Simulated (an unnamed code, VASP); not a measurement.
La3Hf: results and run times by method

The system is a crystal of composition La3Hf. A run at the r²SCAN level (4 atoms, 6×6×6 k mesh) took 7.2 min in VASP, with 1 MPI rank on an AMD EPYC (Zen 5).

Starting cell: 4 atoms, space group Fm-3m, edges of 5.683 Å, angles of 60°, 32.45 Å³ per atom. Relaxation of cell and atoms, run with the unnamed code. Settings: plane waves to 420 eV with PAW; a 4×4×4 k mesh; no spin polarisation; PBE. Result: relaxed volume 31.97 Å³/atom, no gap.

Another cell: 4 atoms, space group Fm-3m, edges of 5.674 Å, angles of 60°, 32.29 Å³ per atom. Single point, run with VASP 6.6.1. Settings: plane waves to 550 eV with PAW (Hf_pv, La); a 6×6×6 k mesh; no spin polarisation. r²SCAN took 7.2 min with 1 MPI rank on an AMD EPYC (Zen 5). Result: no gap, pressure 0.0 GPa.

The time of r²SCAN includes a first step with PBE, which took 1.8 min.

Each step of the r²SCAN run was launched with:
    mpirun -np 1 vasp_std > vasp.out

Times are wall-clock times, each measured once on a host shared with other jobs, which makes it rough. The unnamed code was a development build of December 2026. Results belong to these settings; their convergence is not shown here.
